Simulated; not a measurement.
# How long does CCSD(T) take for C2H3Al?

C2H3Al has 6 atoms, and is taken here as neutral and with spin multiplicity 1. A run at the CCSD(T)/def2-TZVPP level (146 basis functions) finished in 8.0 s, on 2 threads of an Arm Neoverse V2. Every run below took under ten seconds.

Neighbour distances: Al–C 1.85 Å, C–C 1.37 Å, Al–H 1.57 Å, C–H 1.09 Å. Single points, computed with an electronic-structure code. Settings: def2-TZVPP (146 functions). Each run used 2 threads of an Arm Neoverse V2.

| Method | Energy (hartree) | Correlation energy (hartree) | HOMO–LUMO gap (eV) | Wall time | Notes |
| --- | --- | --- | --- | --- | --- |
| PBE-D4 | −320.14969 | – | – | 1.1 s |  |
| r²SCAN-D4 | −320.31480 | – | – | 2.3 s |  |
| B3LYP-D4 | −320.42293 | – | – | 1.4 s |  |
| PBE0-D4 | −320.17936 | – | 5.77 | 1.4 s |  |
| ωB97M-V | −320.33839 | – | – | 5.0 s |  |
| CCSD(T) | −319.77754 | −0.42951 | – | 8.0 s | 7 frozen orbitals |

With matching settings and hardware, r²SCAN-D4 took about 2.1 times as long as PBE-D4, ωB97M-V about 4.6 times and CCSD(T) about 7.3 times.

The CCSD(T) run was launched with `dft run in.yaml --threads 2 --pin off --events-out ev --progress --plain --max-ram 4352MiB`.

Each time is the wall time of a single run on a host shared with other jobs, which makes it rough. The program was a development build of December 2026, and later builds may differ in speed. Unless noted, its times include a search for a lower state from other starts. Results belong to these settings; their convergence is not shown here.
